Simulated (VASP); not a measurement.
# Timings for BeN2H8F4: PBE and r²SCAN

The system is a periodic cell of composition BeN2H8F4. A run at the r²SCAN level (60 atoms, 3×4×2 k mesh) needed 5.7 min in VASP, on one NVIDIA H100 GPU and 4 MPI ranks on an AMD EPYC 7R13 (Zen 3). Every run below took under ten minutes.

Cell: 60 atoms, space group Pnma, edges of 7.514, 6.105 and 10.582 Å, angles of 90°, 8.09 Å³ per atom. Single points with forces, stress and field gradients, computed with VASP 6.6.1. Settings: a 3×4×2 k mesh; no spin polarisation. Each run used one NVIDIA H100 GPU and 4 MPI ranks on an AMD EPYC 7R13 (Zen 3).
- PBE (plane waves to 520 eV with PAW (Be, F, H, N)): 2.7 min; gap 6.54 eV, pressure 0.3 GPa, largest force 0.172 eV/Å
- r²SCAN (plane waves to 580 eV with PAW (Be, F, H, N)): 5.7 min; gap 7.20 eV, pressure −2.9 GPa, largest force 0.378 eV/Å

No cost ratio is given, since the runs differ in settings. The time of r²SCAN includes a first step with PBE, which took 2.7 min. A busy host probably lengthened the runs of PBE and r²SCAN.

Each step of the r²SCAN run was launched with `mpirun -np 4 vasp_std > vasp.out`.

Each time is the wall time of a single run on a shared host, where other jobs can slow it. Other jobs may have used the GPU too. Gaps are read on the k mesh, which can miss the band edges. The results hold for the settings shown, and need not be converged.
